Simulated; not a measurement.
# What PBE and HSE06 cost for Hf6GeO16

The system is a supercell of composition Hf6GeO16 with a charge of −4 per cell. A run at the HSE06 level (23 atoms, 1×1×1 shifted k mesh) finished in 17 s, on one NVIDIA H100 GPU and 2 threads of an AMD EPYC 7R13 (Zen 3). Every run below took under a minute.

Cell: 23 atoms, edges of 7.471, 6.784 and 7.336 Å, angles of 63.8°, 65.7° and 61.7°, 12.35 Å³ per atom. Single points with forces, computed with an electronic-structure code. Settings: no spin polarisation. Each run used one NVIDIA H100 GPU and 2 threads of an AMD EPYC 7R13 (Zen 3).
- PBE (plane waves to 420 eV with PAW (an earlier set); 2×2×2 shifted mesh): 3.8 s; gap 2.86 eV, largest force 0.288 eV/Å
- r²SCAN (plane waves to 500 eV with PAW (an earlier set); 1×1×1 shifted mesh): 7.5 s; gap 3.38 eV, largest force 0.647 eV/Å
- HSE06 (plane waves to 420 eV with PAW (an earlier set); 1×1×1 shifted mesh): 17 s; gap 4.55 eV, largest force 0.893 eV/Å

No ratio to PBE is drawn for r²SCAN or HSE06, since the runs differ in settings.

Each time is the wall time of a single run on a host shared with other jobs, which makes it rough. Other jobs may have used the GPU too. The program was a development build of December 2026, and later builds may differ in speed. Gaps lie between the cell's highest filled and lowest empty level on the k mesh. The 1×1×1 mesh is coarse, and a denser one would cost more. The results hold for the settings shown, and need not be converged.
